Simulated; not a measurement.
What HF and r²SCAN cost for CHF2OSi

CHF2OSi has 6 atoms, and is taken here with a charge of +1 and with spin multiplicity 1. A run at the r²SCAN-D4/def2-SVP level (79 basis functions) finished in 1.8 s, on 1 thread of an Arm Neoverse V1. Every run below took under ten seconds.

Neighbour distances: Si–O 1.57 Å, C–F 1.29 Å, C–O 1.29 Å, F–H 0.94 Å. No bond of normal length joins CFOSi and HF, which come within 2.38 Å. Single points, run with an electronic-structure code. Each run used 1 thread of an Arm Neoverse V1.

Method     Basis                    Energy (hartree)  Wall time  Notes
r²SCAN-D4  def2-SVP (79 functions)  −602.21196        1.8 s      no search from other starts
HF         STO-3G (30 functions)    −593.23526        0.16 s

No ratio is drawn from the two times, since the runs differ in settings.

The r²SCAN-D4/def2-SVP run was launched with:
    dft run input.yaml --threads 1 --pin off --max-ram 2610MiB --events-out events.jsonl --progress --plain --runs-dir runs

Each time is the wall time of a single run on a host shared with other jobs, which makes it rough. The times of the program are those of a development build of December 2026. Unless noted, its times include a search for a lower state from other starts. The results hold for the settings shown, and need not be converged.
